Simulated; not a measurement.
# What r²SCAN and PBE0 cost for C4H6F2Si

C4H6F2Si (SMILES FC1=C[SiH](F)CC1) has 13 atoms, and is taken here as neutral and with spin multiplicity 3, which need not be its ground state. A run at the PBE0/def2-SVPD level (198 basis functions) took 7.5 s, on 4 threads of an Arm Neoverse V1.

Neighbour distances include: Si–F 1.63 Å, Si–C 1.84 to 1.89 Å, C–F 1.33 Å, C–C 1.34 to 1.54 Å. Single point, computed with an electronic-structure code. Settings: def2-SVPD (198 functions); unrestricted. PBE0 took 7.5 s on 4 threads of an Arm Neoverse V1. Result: energy −644.28045 hartree.

Another geometry was used too. Neighbour distances include: Si–F 1.62 Å, Si–C 1.87 to 1.91 Å, C–F 1.35 Å, C–C 1.33 to 1.54 Å. Single point, run with an electronic-structure code. Settings: def2-SVP (132 functions); unrestricted; no search from other starts. r²SCAN-D4 took 3.9 s on 4 threads of an Arm Neoverse V1. Result: energy −644.54332 hartree.

The PBE0/def2-SVPD run was launched with `dft run input.yaml --threads 4 --pin off --max-ram 7830MiB --events-out events.jsonl --progress --plain --runs-dir runs`.

Times are wall-clock times, each measured once on a host shared with other jobs, which makes it rough. The program was a development build of December 2026, and later builds may differ in speed. Unless noted, its times include a search for a lower state from other starts. Results belong to these settings; their convergence is not shown here.
